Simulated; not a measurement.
# How long does CCSD(T) take for C4H8S2?

C4H8S2 (SMILES SC1CCSC1) has 14 atoms, and is taken here as neutral and with spin multiplicity 1. A run at the CCSD(T)/def2-SVP level (132 basis functions) finished in 15 s, on 4 threads of an Arm Neoverse V1. Every run below took under a minute.

Neighbour distances: C–S 1.84 to 1.85 Å, C–C 1.53 Å, S–H 1.35 Å, C–H 1.10 Å. Single points, run with an electronic-structure code. Hardware for each run: 4 threads of an Arm Neoverse V1.
- PBE0 (def2-SVPD, 198 functions; also forces): 5.7 s; energy −952.81826 hartree, HOMO–LUMO gap 6.36 eV, dipole 2.05 D
- MP2 (def2-TZVPP, 320 functions; 14 frozen orbitals): 7.5 s; energy −952.30495 hartree, correlation energy −1.03676 hartree
- CCSD(T) (def2-SVP, 132 functions; 14 frozen orbitals): 15 s; energy −951.74560 hartree, correlation energy −0.92658 hartree

No ratio to PBE0/def2-SVPD is drawn for MP2/def2-TZVPP or CCSD(T)/def2-SVP, since the runs differ in settings.

Another geometry was used too. Neighbour distances: C–S 1.83 to 1.84 Å, C–C 1.52 Å, S–H 1.33 Å, C–H 1.09 Å. Single point, run with an electronic-structure code. Settings: def2-SVP (132 functions); no search from other starts. r²SCAN-D4 took 1.9 s on 4 threads of an Arm Neoverse V1. Result: energy −953.10987 hartree.

The CCSD(T)/def2-SVP run was launched with `dft run input.yaml --threads 4 --pin off --max-ram 7830MiB --events-out events.jsonl --progress --plain --runs-dir runs`.

Each time is the wall time of a single run on a host shared with other jobs, which makes it rough. The times of the program are those of a development build of December 2026. Unless noted, its times include a search for a lower state from other starts. Results belong to these settings; their convergence is not shown here.
